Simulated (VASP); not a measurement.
CeRh2 at 3 levels of theory: results, times and hardware

The system is a crystal of composition CeRh2. A run at the r²SCAN level (6 atoms, 6×6×6 k mesh) needed 63 min in VASP, with 1 MPI rank on an AMD EPYC (Zen 3).

Cell: 6 atoms, space group Fd-3m, edges of 5.352 Å, angles of 60°, 18.07 Å³ per atom. Single points with populations, computed with VASP 6.6.1. Settings: spin-polarised.

Method  Basis                    k mesh  Gap (eV)  Pressure (GPa)  Net moment (μB)  Wall time  Hardware                                         Notes
PBE     PAW (Ce, Rh_pv), 520 eV  6×6×6   none      0.4             0.29             6.5 min    1 MPI rank, Intel Xeon 6975P-C (Granite Rapids)
PBEsol  PAW (Ce, Rh_pv), 500 eV  5×5×5   none      −6.9            0.00             3.2 min    1 MPI rank, Intel Xeon                           also fields on a grid

No cost ratio is given, since the runs differ in hardware and settings.

Another cell: 6 atoms, space group Fd-3m, edges of 5.376 Å, angles of 60°, 18.31 Å³ per atom. Single point with fields on a grid, run with VASP 6.6.1. Settings: plane waves to 800 eV with PAW (Ce, Rh_pv); a 6×6×6 k mesh; no spin polarisation. r²SCAN took 63 min with 1 MPI rank on an AMD EPYC (Zen 3). Result: no gap, pressure −4.5 GPa.

The time of r²SCAN includes a first step with PBE, which took 8.6 min.

Each step of the r²SCAN run was launched with:
    mpirun -np 1 vasp_std > vasp.out

Each time is the wall time of a single run on a host shared with other jobs, which makes it rough. Some runs may not have reached the lowest state. The results hold for the settings shown, and need not be converged.
